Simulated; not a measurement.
The cost of calculations on C4H10OSSi

C4H10OSSi (SMILES [SiH3]C1CCC(S)O1) has 17 atoms, and is taken here as neutral and with spin multiplicity 1. A run at the CCSD(T)/def2-SVP level (156 basis functions) finished in 1.8 min, on 2 threads of an Intel Xeon at 2.5 GHz (Skylake/Cascade Lake). Every run below took under five minutes.

Neighbour distances include: C–S 1.87 Å, Si–C 1.91 Å, C–O 1.40 to 1.45 Å, C–C 1.53 to 1.54 Å. Single points, run with an electronic-structure code. Hardware for each run: 2 threads of an Intel Xeon at 2.5 GHz (Skylake/Cascade Lake).

Method   Basis                       Energy (hartree)  Correlation energy (hartree)  Wall time  Notes
MP2      def2-TZVPP (379 functions)  −919.92554        −1.21906                      52 s       15 frozen orbitals
CCSD(T)  def2-SVP (156 functions)    −919.29409        −1.08896                      1.8 min    15 frozen orbitals

No ratio is drawn from the two times, since the runs differ in settings.

Another geometry was used too. Neighbour distances include: C–S 1.87 Å, Si–C 1.91 Å, C–O 1.38 to 1.45 Å, C–C 1.52 to 1.53 Å. Single point, run with an electronic-structure code. Settings: def2-SVP (156 functions); no search from other starts. r²SCAN-D4 took 6.9 s on 2 threads of an Intel Xeon at 2.5 GHz (Skylake/Cascade Lake). Result: energy −920.75562 hartree, HOMO–LUMO gap 5.81 eV.

The CCSD(T)/def2-SVP run was launched with:
    dft run input.yaml --threads 2 --pin off --max-ram 5220MiB --events-out events.jsonl --progress --plain --runs-dir runs

Times are wall-clock times, each measured once on a host shared with other jobs, which makes it rough. The program was a development build of December 2026, and later builds may differ in speed. Unless noted, its times include a search for a lower state from other starts. Results belong to these settings; their convergence is not shown here.
